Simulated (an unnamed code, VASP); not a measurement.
# Timings for SnGeTe2: PBE, HSE06 and more

The system is a crystal of composition SnGeTe2. A run at the HSE06 level (4 atoms, 4×4×2 k mesh) took 34 s in the unnamed code, on 4 threads of an Arm Neoverse N1.

Cell: 4 atoms, space group P4/mmm, edges of 4.371, 4.371 and 6.189 Å, angles of 90°, 29.57 Å³ per atom. Single points with forces and stress, computed with the unnamed code. Settings: no spin polarisation.
- PBE (plane waves to 420 eV with PAW; 4×4×4 mesh; also fields on a grid): 2.9 s on 4 threads of an Arm Neoverse N1; gap 0.05 eV, pressure 0.7 GPa
- r²SCAN (plane waves to 500 eV with PAW; 6×6×4 mesh): 7.2 s on 2 threads of an Arm Neoverse V2; gap 0.03 eV, pressure 0.0 GPa
- HSE06 (plane waves to 420 eV with PAW; 4×4×2 mesh; also fields on a grid): 34 s on 4 threads of an Arm Neoverse N1; gap 0.05 eV, pressure −0.3 GPa

No ratio to PBE is drawn for r²SCAN or HSE06, since the runs differ in hardware or settings.

Starting cell: 4 atoms, space group P4/mmm, edges of 4.397, 4.397 and 6.233 Å, angles of 90°, 30.12 Å³ per atom. Relaxation of cell and atoms, run with VASP 6.6.1. Settings: plane waves to 550 eV with PAW (Ge_d, Sn_d, Te); a 6×6×4 k mesh; no spin polarisation; r²SCAN. Result: relaxed volume 29.56 Å³/atom, gap 0.03 eV.

The HSE06 run was launched with `dft run input.yaml --threads 4 --pin off --max-ram 3686MiB --backend cpu --events-out ev --progress --plain --runs-dir out`.

Each time is the wall time of a single run on a shared host, where other jobs can slow it. The times of the unnamed code are those of a development build of December 2026. Gaps are read on the k mesh, which can miss the band edges. Results belong to these settings; their convergence is not shown here.
